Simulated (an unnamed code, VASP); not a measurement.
Timings for Ba: PBE, HSE06 and more

The system is a periodic cell of composition Ba. A run at the HSE06 level (1 atom, 1×1×1 k mesh) took 15 s in the unnamed code, on 4 threads of an Arm Neoverse V2.

Cell: 1 atom, edges of 14.000, 14.400 and 14.800 Å, angles of 90°. Single points with fields on a grid, computed with the unnamed code. Settings: a 1×1×1 k mesh; spin-polarised; symmetry off.

Method  Basis                      Gap (eV)  Wall time  Hardware
PBE     PAW (another set), 420 eV  1.21      15 s       4 threads, Arm Neoverse V2
RPBE    PAW (another set), 420 eV  1.20      24 s       4 threads, Arm Neoverse V2
r²SCAN  PAW (another set), 500 eV  1.25      25 min     4 threads, Intel Xeon Platinum 8488C (Sapphire Rapids)
HSE06   PAW (another set), 420 eV  1.78      15 s       4 threads, Arm Neoverse V2
PBE0    PAW (another set), 420 eV  2.50      16 s       4 threads, Arm Neoverse V2

No ratio to PBE is drawn for r²SCAN, HSE06 or PBE0, because of different hardware or settings or possibly different states.

The cell is the same as above. Single points with populations, computed with VASP 6.6.1. Settings: plane waves to 520 eV with PAW (Ba_sv); a 1×1×1 k mesh; spin-polarised; symmetry off.

Method  Gap (eV)
PBE     1.21
r²SCAN  1.39
HSE06   1.78

From PBE to HSE06 the gap goes from 1.21 to 1.78 eV.

The HSE06 (unnamed code) run was launched with:
    dft run input.yaml --threads 4 --pin off --max-ram 10240MiB --backend cpu --events-out ev --progress --plain --runs-dir out

Each time is the wall time of a single run on a shared host, where other jobs can slow it. The unnamed code was a development build of December 2026, and later builds may differ in speed. With spin, its times can include a search for a lower state. Gaps lie between the cell's highest filled and lowest empty level on the k mesh. Some runs may not have reached the lowest state. The results hold for the settings shown, and need not be converged.
